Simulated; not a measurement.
# Si2HOClF: results and run times by method

Si2HOClF (SMILES F[Si]O[SiH]Cl) has 6 atoms, and is taken here as neutral and with spin multiplicity 2. A run at the MP2/def2-TZVPP level (202 basis functions) needed 7.2 s, on 2 threads of an Intel Xeon 6975P-C (Granite Rapids). Every run below took under ten seconds.

Neighbour distances: Si–Cl 2.07 Å, Si–F 1.64 Å, Si–O 1.66 to 1.67 Å, Si–H 1.50 Å. Single points, run with an electronic-structure code. Settings: unrestricted. Each one ran with 2 threads of an Intel Xeon 6975P-C (Granite Rapids).

| Method | Basis | Energy (hartree) | Correlation energy (hartree) | Dipole (D) | Wall time | Notes |
| --- | --- | --- | --- | --- | --- | --- |
| PBE0 | def2-TZVPD (221 functions) | −1214.52716 | – | 0.45 | 9.6 s | also forces |
| MP2 | def2-TZVPP (202 functions) | −1213.37163 | −0.85830 | – | 7.2 s | 17 frozen orbitals |
| CCSD(T) | def2-SVP (87 functions) | −1212.60955 | −0.69864 | – | 7.5 s | 17 frozen orbitals |

No ratio to PBE0/def2-TZVPD is drawn for MP2/def2-TZVPP or CCSD(T)/def2-SVP, since the runs differ in settings.

Another geometry was used too. Neighbour distances: Si–Cl 2.02 Å, Si–F 1.64 Å, Si–O 1.62 Å, Si–H 1.45 Å. Single point, computed with an electronic-structure code. Settings: def2-SVP (87 functions); unrestricted; no search from other starts. r²SCAN-D4 took 1.6 s on 2 threads of an Intel Xeon 6975P-C (Granite Rapids). Result: energy −1214.34004 hartree.

The MP2/def2-TZVPP run was launched with `dft run input.yaml --threads 2 --pin off --max-ram 4350MiB --events-out events.jsonl --progress --plain --runs-dir runs`.

Each time is the wall time of a single run on a shared host, where other jobs can slow it. The times of the program are those of a development build of December 2026. Unless noted, its times include a search for a lower state from other starts. Results belong to these settings; their convergence is not shown here.
